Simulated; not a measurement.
# Timings for Ca2TaSb3: PBEsol and r²SCAN

The system is a crystal of composition Ca2TaSb3. A relaxation of cell and atoms at the r²SCAN+rVV10 level (6 atoms, 6×6×4 k mesh) finished in 1.8 min, on 2 threads of an AMD EPYC 7R13 (Zen 3). Every run below took under five minutes.

Starting cell: 6 atoms, space group P-6m2, edges of 5.079, 5.079 and 6.600 Å, angles of 90°, 90° and 120°, 24.57 Å³ per atom. Relaxation of cell and atoms, run with an electronic-structure code. Settings: plane waves to 500 eV with PAW; a 6×6×4 k mesh; no spin polarisation. r²SCAN+rVV10 took 1.8 min on 2 threads of an AMD EPYC 7R13 (Zen 3). Result: relaxed volume 24.64 Å³/atom, no gap.

Starting cell: 6 atoms, space group P-6m2, edges of 4.864, 4.864 and 9.091 Å, angles of 90°, 90° and 120°, 31.04 Å³ per atom. Relaxation of cell and atoms, computed with an electronic-structure code. Settings: plane waves to 420 eV with PAW; a 6×6×2 k mesh; no spin polarisation. PBEsol took 39 s on 2 threads of an AMD EPYC 7R13 (Zen 3). Result: relaxed volume 24.57 Å³/atom, no gap.

The r²SCAN+rVV10 run was launched with `dft run input.yaml --threads 2 --pin off --max-ram 29491MiB --backend cpu --events-out ev --progress --plain --runs-dir out`.

Times are wall-clock times, each measured once on a host shared with other jobs, which makes it rough. The times of the program are those of a development build of December 2026. Results belong to these settings; their convergence is not shown here.
